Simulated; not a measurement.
The cost of calculations on C2H5ClFNSi

C2H5ClFNSi has 11 atoms, and is taken here with a charge of −1 and with spin multiplicity 2. A run at the HSE06/aug-cc-pVTZ level (399 basis functions) needed 2.0 min, on 4 threads of an Arm Neoverse V2. Every run below took under five minutes.

Neighbour distances include: C–Cl 1.78 Å, Si–C 1.91 Å, C–F 1.34 Å, C–N 1.24 Å. Single points, computed with an electronic-structure code. Each one ran with 4 threads of an Arm Neoverse V2.

Method  Basis                        Energy (hartree)  Wall time  Notes
B3LYP   cc-pVTZ (258 functions)      −983.59742        21 s       unrestricted
HSE06   aug-cc-pVTZ (399 functions)  −984.97334        2.0 min    restricted open-shell; scalar-relativistic

No cost ratio is given, since the runs differ in settings.

The HSE06/aug-cc-pVTZ run was launched with:
    dft run in.yaml --threads 4 --pin off --events-out ev --progress --plain --max-ram 10444MiB

Times are wall-clock times, each measured once on a shared host, where other jobs can slow it. The times of the program are those of a development build of December 2026. Unless noted, its times include a search for a lower state from other starts. Results belong to these settings; their convergence is not shown here.
